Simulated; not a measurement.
# The cost of calculations on NH3SO

NH3SO (SMILES NSO) has 6 atoms, and is taken here as neutral and with spin multiplicity 3, which need not be its ground state. A run at the PBE0/def2-TZVPD level (150 basis functions) finished in 8.4 s, on 1 thread of an Arm Neoverse V2. Every run below took under ten seconds.

Neighbour distances: S–O 1.68 Å, N–S 1.65 Å, O–H 0.97 Å, N–H 1.02 Å. Single point, run with an electronic-structure code. Settings: def2-TZVPD (150 functions); unrestricted. PBE0 took 8.4 s on 1 thread of an Arm Neoverse V2. Result: energy −529.58757 hartree.

Another geometry was used too. Neighbour distances: S–O 1.65 Å, N–S 1.68 Å, O–H 0.96 Å, N–H 1.01 Å. Single point, computed with an electronic-structure code. Settings: def2-SVP (61 functions); unrestricted; no search from other starts. r²SCAN-D4 took 2.4 s on 1 thread of an Arm Neoverse V2. Result: energy −529.44225 hartree.

The PBE0/def2-TZVPD run was launched with `dft run input.yaml --threads 1 --pin off --max-ram 2610MiB --events-out events.jsonl --progress --plain --runs-dir runs`.

Each time is the wall time of a single run on a host shared with other jobs, which makes it rough. The program was a development build of December 2026, and later builds may differ in speed. Unless noted, its times include a search for a lower state from other starts. Results belong to these settings; their convergence is not shown here.
